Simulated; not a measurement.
# C8F12Mo2O8: results and run times by method

C8F12Mo2O8 has 30 atoms, and is taken here with a charge of −1 and with spin multiplicity 2. A run at the PBE0-D4/def2-TZVP level (948 basis functions) finished in 25 s, on one NVIDIA H100 GPU and 2 threads of an AMD EPYC 7R13 (Zen 3).

Neighbour distances include: Mo–Mo 2.11 Å, Mo–O 2.09 Å, C–F 1.34 to 1.35 Å, C–O 1.28 Å. Single points, computed with an electronic-structure code. Settings: def2-TZVP (948 functions); unrestricted; no search from other starts; density fitting; core potential. Hardware for each run: one NVIDIA H100 GPU and 2 threads of an AMD EPYC 7R13 (Zen 3).

| Method | Energy (hartree) | Wall time | Notes |
| --- | --- | --- | --- |
| PBE-D4 | −2240.61022 | 25 s | started from an earlier run |
| B97M-V | −2241.95570 | 33 s | started from an earlier run |
| PBE0-D4 | −2240.43565 | 25 s |  |

No ratio to PBE-D4 is drawn for B97M-V or PBE0-D4, because of different settings or a start from an earlier run. The highest filled level lies above zero in at least one run, where the extra charge is then held only by the finite basis.

The PBE0-D4 run was launched with `dft run in.yaml --threads 2 --pin off --events-out ev --progress --plain --max-ram 32768MiB --backend cuda --devices 0, --max-vram 18GiB`.

Times are wall-clock times, each measured once on a shared host, where other jobs can slow it. Other jobs may have used the GPU too. The program was a development build of December 2026, and later builds may differ in speed. The results hold for the settings shown, and need not be converged.
